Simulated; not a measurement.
Timings for C2H6CdS2: BLYP, CCSD(T) and more

C2H6CdS2 (SMILES C[S][Cd][S]C) has 11 atoms, and is taken here as neutral and with spin multiplicity 1. A run at the CCSD(T)/def2-TZVPP level (286 basis functions) finished in 18 s, on one NVIDIA H100 GPU and 2 threads of an AMD EPYC 7R13 (Zen 3).

Neighbour distances: Cd–S 2.34 Å, C–S 1.82 Å, C–H 1.09 Å. Single points, computed with an electronic-structure code. Settings: core potential. Each run used one NVIDIA H100 GPU and 2 threads of an AMD EPYC 7R13 (Zen 3).

Method      Basis                       Energy (hartree)  Correlation energy (hartree)  HOMO–LUMO gap (eV)  Dipole (D)  Wall time  Notes
BLYP-D4     def2-TZVPP (286 functions)  −1044.00413       –                             3.44                –           10 s
revPBE-D4   def2-TZVPP (286 functions)  −1043.98833       –                             3.59                –           6.0 s
B97M-V      def2-TZVPP (286 functions)  −1043.87124       –                             3.94                –           13 s
r²SCAN-D4   def2-TZVPP (286 functions)  −1044.03490       –                             3.99                1.92        7.5 s      also forces
HSE06-D4    def2-TZVPP (286 functions)  −1043.68336       –                             4.73                –           13 s
PBE0-D4     def2-TZVPP (286 functions)  −1043.70446       –                             5.49                –           13 s
r²SCAN0-D4  def2-TZVPP (286 functions)  −1043.98228       –                             5.77                –           9.5 s
B2PLYP      def2-TZVPP (286 functions)  −1043.66338       –                             –                   –           4.4 s      12 frozen orbitals
MP2         def2-QZVPP (522 functions)  −1042.84599       −1.55899                      –                   –           11 s       12 frozen orbitals
CCSD(T)     def2-TZVPP (286 functions)  −1042.74981       −1.49252                      –                   –           18 s       12 frozen orbitals

No ratio to BLYP-D4/def2-TZVPP is drawn for the higher levels, because of different settings or a GPU on a shared host. A busy host probably lengthened several of these runs.

The CCSD(T)/def2-TZVPP run was launched with:
    dft run in.yaml --threads 2 --pin off --events-out ev --progress --plain --max-ram 32768MiB --backend cuda --devices 0, --max-vram 18GiB

Times are wall-clock times, each measured once on a shared host, where other jobs can slow it. Other jobs may have used the GPU too. The times of the program are those of a development build of December 2026. Unless noted, its times include a search for a lower state from other starts. The results hold for the settings shown, and need not be converged.
